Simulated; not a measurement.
# The cost of calculations on C2H4LiO2

C2H4LiO2 has 9 atoms, and is taken here as neutral and with spin multiplicity 2. A run at the r²SCAN-D4/def2-SVP level (85 basis functions) needed 2.8 s, on 2 threads of an Arm Neoverse V1. Every run below took under ten seconds.

Neighbour distances include: C–O 1.35 to 1.41 Å, C–C 1.49 Å, Li–O 1.63 to 1.88 Å, Li–C 2.44 Å. Single points, computed with an electronic-structure code. Settings: unrestricted. Hardware for each run: 2 threads of an Arm Neoverse V1.

| Method | Basis | Energy (hartree) | Wall time | Notes |
| --- | --- | --- | --- | --- |
| r²SCAN-D4 | def2-SVP (85 functions) | −236.24930 | 2.8 s | no search from other starts |
| HF | STO-3G (29 functions) | −232.15408 | 0.54 s |  |

No ratio is drawn from the two times, since the runs differ in settings.

The r²SCAN-D4/def2-SVP run was launched with `dft run input.yaml --threads 2 --pin off --max-ram 4350MiB --events-out events.jsonl --progress --plain --runs-dir runs`.

Times are wall-clock times, each measured once on a host shared with other jobs, which makes it rough. The program was a development build of December 2026, and later builds may differ in speed. Unless noted, its times include a search for a lower state from other starts. Results belong to these settings; their convergence is not shown here.
